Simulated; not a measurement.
# What PBE and RPA@PBE cost for V2S4

V2S4 has 6 atoms, and is taken here with a charge of −1 and with spin multiplicity 2. A run at the RPA@PBE/def2-TZVPD level (280 basis functions) took 25 s, on 4 threads of an Arm Neoverse V2, building on an earlier run.

Neighbour distances: V–V 2.35 Å, V–S 2.07 to 2.25 Å. Single points, computed with an electronic-structure code. Settings: unrestricted; no search from other starts. Hardware for each run: 4 threads of an Arm Neoverse V2.

| Method | Basis | Energy (hartree) | Correlation energy (hartree) | Wall time | Notes |
| --- | --- | --- | --- | --- | --- |
| PBE-D4 | def2-TZVPD (280 functions) | −3480.07575 | – | 32 s | started from an earlier run; also forces |
| r²SCAN-D4 | def2-TZVPD (280 functions) | −3481.00450 | – | 35 s | started from an earlier run |
| HF | STO-3G (72 functions) | −3439.06905 | – | 3.4 s |  |
| BHLYP-D4 | def2-TZVPD (280 functions) | −3480.96857 | – | 70 s | started from an earlier run |
| LC-ωPBE | def2-TZVPD (280 functions) | −3480.21485 | – | 49 s | started from an earlier run |
| PBE0-D4 | def2-TZVPD (280 functions) | −3480.14355 | – | 37 s | started from an earlier run |
| MP2 | def2-TZVPD (280 functions) | −3477.57638 | −1.47005 | 50 s | 30 frozen orbitals; started from an earlier run |
| RPA@PBE | def2-TZVPD (280 functions) | −3478.37022 | −2.63735 | 25 s | 30 frozen orbitals; started from an earlier run |

No ratio to PBE-D4/def2-TZVPD is drawn for the higher levels, since the runs differ in settings. The highest filled level lies above zero in at least one run, where the extra charge is then held only by the finite basis. ⟨S²⟩ of the unrestricted determinant reaches 2.71, against 0.75 for a pure spin state.

The RPA@PBE/def2-TZVPD run was launched with `dft run in.yaml --threads 4 --pin off --events-out ev --progress --plain --max-ram 4787MiB`.

Times are wall-clock times, each measured once on a shared host, where other jobs can slow it. The program was a development build of December 2026, and later builds may differ in speed. Results belong to these settings; their convergence is not shown here.
